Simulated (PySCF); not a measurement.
# C7H5OP: results and run times by method

C7H5OP (SMILES c1ccc2pcoc2c1) has 14 atoms, and is taken here as neutral and with spin multiplicity 1. An NMR calculation at the PBE0/pcSseg-1 level (185 basis functions) needed 27 s in PySCF, on 1 thread of an Arm Neoverse V1.

Neighbour distances: C–P 1.70 to 1.79 Å, C–O 1.34 Å, C–C 1.38 to 1.41 Å, C–H 1.08 Å. NMR calculations, run with PySCF 2.14.0 (with in-house routines). Settings: density fitting. Each run used 1 thread of an Arm Neoverse V1.

| Method | Basis | Mean C shielding (ppm) | Mean H shielding (ppm) | HOMO–LUMO gap (eV) | Wall time | Notes |
| --- | --- | --- | --- | --- | --- | --- |
| PBE0 | pcSseg-1 (185 functions) | 41.5 | 23.47 | 5.33 | 27 s | also field gradients |
| WP04 | 3-21G (95 functions) | 75.4 | 25.74 | 4.54 | 8.3 s |  |

No cost ratio is given, since the runs differ in settings.

Times are wall-clock times, each measured once on a shared host, where other jobs can slow it. Results belong to these settings; their convergence is not shown here.
